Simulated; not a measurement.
The cost of calculations on Ge48PH19

The system is a slab of composition Ge48PH19. A run at the HSE06-D3(BJ) level (68 atoms, 1×1×1 k mesh) needed 16 s, on one NVIDIA H100 GPU and 4 threads of an AMD EPYC 7R13 (Zen 3). Every run below took under a minute.

Cell: 68 atoms, edges of 11.316, 11.316 and 23.742 Å, angles of 90°. Single points, computed with an electronic-structure code. Settings: a 1×1×1 k mesh; no spin polarisation. Each run used one NVIDIA H100 GPU and 4 threads of an AMD EPYC 7R13 (Zen 3).

Method        Basis        Gap (eV)  Largest force (eV/Å)  Wall time  Notes
PBE           PAW, 420 eV  0.57      0.255                 5.4 s      also forces
PBEsol        PAW, 420 eV  0.54      0.286                 3.0 s      also forces
r²SCAN        PAW, 500 eV  0.72      0.355                 6.2 s      also forces
HSE06-D3(BJ)  PAW, 420 eV  1.08      –                     16 s

No ratio to PBE is drawn for r²SCAN or HSE06-D3(BJ), since the runs differ in settings. The gap is 0.51 eV wider with HSE06-D3(BJ) than with PBE.

Each time is the wall time of a single run on a shared host, where other jobs can slow it. Other jobs may have used the GPU too. The times of the program are those of a development build of December 2026. Gaps lie between the cell's highest filled and lowest empty level on the k mesh. Results belong to these settings; their convergence is not shown here.
